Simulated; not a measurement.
# Timings for C2H6BClSi: PBE, CCSD(T) and more

C2H6BClSi has 11 atoms, and is taken here with a charge of +1 and with spin multiplicity 2. A run at the CCSD(T)/def2-SVP level (108 basis functions) finished in 2.9 min, on 1 thread of an Arm Neoverse V2.

Neighbour distances include: Si–Cl 2.03 Å, Si–C 1.82 to 1.89 Å, C–C 1.55 Å, B–C 1.50 Å. Single points, run with an electronic-structure code. Settings: unrestricted. Hardware for each run: 1 thread of an Arm Neoverse V2.
- BLYP (def2-SVP, 108 functions): 18 s; energy −853.63745 hartree
- PBE (def2-SVP, 108 functions): 18 s; energy −853.21720 hartree
- HF (def2-SVP, 108 functions): 8.7 s; energy −851.71704 hartree
- B3LYP (6-31G*, 95 functions): 21 s; energy −854.02824 hartree
- MP2 (def2-SVP, 108 functions; 13 frozen orbitals): 9.3 s; energy −852.27894 hartree, correlation energy −0.56190 hartree
- CCSD(T) (def2-SVP, 108 functions; 13 frozen orbitals): 2.9 min; energy −852.36109 hartree, correlation energy −0.64405 hartree

No ratio to PBE/def2-SVP is drawn for B3LYP/6-31G*, MP2/def2-SVP or CCSD(T)/def2-SVP, because of different settings or searches for a lower state. MP2/def2-SVP gives 87 % of the correlation energy of CCSD(T)/def2-SVP.

The CCSD(T)/def2-SVP run was launched with `dft run input.yaml --threads 1 --pin off --max-ram 2610MiB --events-out events.jsonl --progress --plain --runs-dir runs`.

Times are wall-clock times, each measured once on a shared host, where other jobs can slow it. The program was a development build of December 2026, and later builds may differ in speed. Unless noted, its times include a search for a lower state from other starts. Results belong to these settings; their convergence is not shown here.
